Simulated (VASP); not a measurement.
What PBE and r²SCAN cost for CdB17N18

The system is a supercell of composition CdB17N18 with a charge of −1 per cell. A run at the r²SCAN level (36 atoms, 3×3×3 k mesh) needed 13 min in VASP, with 1 MPI rank on an AMD EPYC 9R45 (Zen 5).

Cell: 36 atoms, edges of 7.495, 7.495 and 6.636 Å, angles of 90°, 90° and 120°, 8.97 Å³ per atom. Single points with forces and stress, computed with VASP 6.6.1. Settings: plane waves to 520 eV with PAW (B, Cd, N); a 3×3×3 k mesh; no spin polarisation.

Method  Largest force (eV/Å)  Wall time  Hardware                           Notes
PBE     0.470                 5.2 min    1 MPI rank, AMD EPYC (Zen 5)
r²SCAN  0.419                 13 min     1 MPI rank, AMD EPYC 9R45 (Zen 5)  also field gradients

No cost ratio is given, since the runs differ in hardware and settings. The time of r²SCAN includes a first step with PBE, which took 2.8 min.

Each step of the r²SCAN run was launched with:
    mpirun -np 1 vasp_std > vasp.out

Each time is the wall time of a single run on a shared host, where other jobs can slow it. Results belong to these settings; their convergence is not shown here.
